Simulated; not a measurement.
# Timings for C4H6BNO: r²SCAN, CCSD(T) and more

C4H6BNO (SMILES Bc1[nH]ccc1O) has 13 atoms, and is taken here as neutral and with spin multiplicity 1. A run at the CCSD(T)/def2-SVP level (128 basis functions) needed 26 s, on 2 threads of an Intel Xeon Platinum 8259CL (Cascade Lake). Every run below took under a minute.

Neighbour distances include: C–O 1.33 Å, C–N 1.34 to 1.39 Å, C–C 1.39 to 1.42 Å, B–C 1.49 Å. Single points, run with an electronic-structure code. Each one ran with 2 threads of an Intel Xeon Platinum 8259CL (Cascade Lake).
- MP2 (def2-TZVPP, 301 functions; 7 frozen orbitals): 13 s; energy −310.23419 hartree, correlation energy −1.17415 hartree
- CCSD(T) (def2-SVP, 128 functions; 7 frozen orbitals): 26 s; energy −309.74416 hartree, correlation energy −1.03370 hartree

No ratio is drawn from the two times, since the runs differ in settings.

Another geometry was used too. Neighbour distances include: C–O 1.35 Å, C–N 1.34 to 1.39 Å, C–C 1.38 to 1.41 Å, B–C 1.50 Å. Single point, computed with an electronic-structure code. Settings: def2-SVP (128 functions); no search from other starts. r²SCAN-D4 took 2.5 s on 2 threads of an Intel Xeon Platinum 8259CL (Cascade Lake). Result: energy −310.44353 hartree, HOMO–LUMO gap 3.51 eV.

The CCSD(T)/def2-SVP run was launched with `dft run input.yaml --threads 2 --pin off --max-ram 5220MiB --events-out events.jsonl --progress --plain --runs-dir runs`.

Times are wall-clock times, each measured once on a host shared with other jobs, which makes it rough. The times of the program are those of a development build of December 2026. Unless noted, its times include a search for a lower state from other starts. Results belong to these settings; their convergence is not shown here.
